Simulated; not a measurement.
# CH5BFGe at 2 levels of theory: results, times and hardware

CH5BFGe (SMILES [BH2][Ge]([CH3])[F]) has 9 atoms, and is taken here as neutral and with spin multiplicity 2. A run at the r²SCAN-D4/def2-SVP level (99 basis functions) needed 1.6 s, on 2 threads of an Intel Xeon 6975P-C (Granite Rapids).

Neighbour distances include: Ge–F 1.81 Å, Ge–C 2.01 Å, B–Ge 1.94 Å, C–H 1.09 Å. Single points, run with an electronic-structure code. Settings: unrestricted. Each one ran with 2 threads of an Intel Xeon 6975P-C (Granite Rapids).
- r²SCAN-D4 (def2-SVP, 99 functions; no search from other starts): 1.6 s; energy −2242.30942 hartree
- HF (STO-3G, 38 functions): 0.20 s; energy −2214.43072 hartree

No ratio is drawn from the two times, since the runs differ in settings.

The r²SCAN-D4/def2-SVP run was launched with `dft run input.yaml --threads 2 --pin off --max-ram 4350MiB --events-out events.jsonl --progress --plain --runs-dir runs`.

Times are wall-clock times, each measured once on a shared host, where other jobs can slow it. The program was a development build of December 2026, and later builds may differ in speed. Unless noted, its times include a search for a lower state from other starts. Results belong to these settings; their convergence is not shown here.
